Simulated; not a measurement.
# C3H8GeO2Si at 2 levels of theory: results, times and hardware

C3H8GeO2Si (SMILES O=C1[CH2][GeH]([O][SiH3])[CH2]1) has 15 atoms, and is taken here as neutral and with spin multiplicity 1. A run at the r²SCAN-D4/def2-SVP level (160 basis functions) finished in 2.6 s, on 4 threads of an Arm Neoverse V1. Every run below took under ten seconds.

Neighbour distances include: Ge–O 1.74 Å, Ge–C 2.00 Å, Si–O 1.63 Å, C–O 1.20 Å. Single points, computed with an electronic-structure code. Each one ran with 4 threads of an Arm Neoverse V1.

| Method | Basis | Energy (hartree) | Wall time | Notes |
| --- | --- | --- | --- | --- |
| r²SCAN-D4 | def2-SVP (160 functions) | −2635.36883 | 2.6 s | no search from other starts |
| HF | STO-3G (60 functions) | −2601.94286 | 0.32 s |  |

No cost ratio is given, since the runs differ in settings.

The r²SCAN-D4/def2-SVP run was launched with `dft run input.yaml --threads 4 --pin off --max-ram 7830MiB --events-out events.jsonl --progress --plain --runs-dir runs`.

Each time is the wall time of a single run on a shared host, where other jobs can slow it. The times of the program are those of a development build of December 2026. Unless noted, its times include a search for a lower state from other starts. Results belong to these settings; their convergence is not shown here.
